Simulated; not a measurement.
# What HF and r²SCAN cost for MgAlPNH2

MgAlPNH2 has 6 atoms, and is taken here with a charge of +1 and with spin multiplicity 1. A run at the r²SCAN-D4/def2-SVP level (78 basis functions) finished in 7.2 s, on 1 thread of an AMD EPYC (Zen 3).

Neighbour distances: Mg–Al 2.54 Å, P–N 1.48 Å, Al–N 1.90 Å, Al–H 1.57 Å. Single points, computed with an electronic-structure code. Each one ran with 1 thread of an AMD EPYC (Zen 3).
- r²SCAN-D4 (def2-SVP, 78 functions; no search from other starts): 7.2 s; energy −839.12873 hartree
- HF (STO-3G, 34 functions): 1.0 s; energy −827.79553 hartree

No ratio is drawn from the two times, since the runs differ in settings.

The r²SCAN-D4/def2-SVP run was launched with `dft run input.yaml --threads 1 --pin off --max-ram 2610MiB --events-out events.jsonl --progress --plain --runs-dir runs`.

Each time is the wall time of a single run on a host shared with other jobs, which makes it rough. The times of the program are those of a development build of December 2026. Unless noted, its times include a search for a lower state from other starts. Results belong to these settings; their convergence is not shown here.
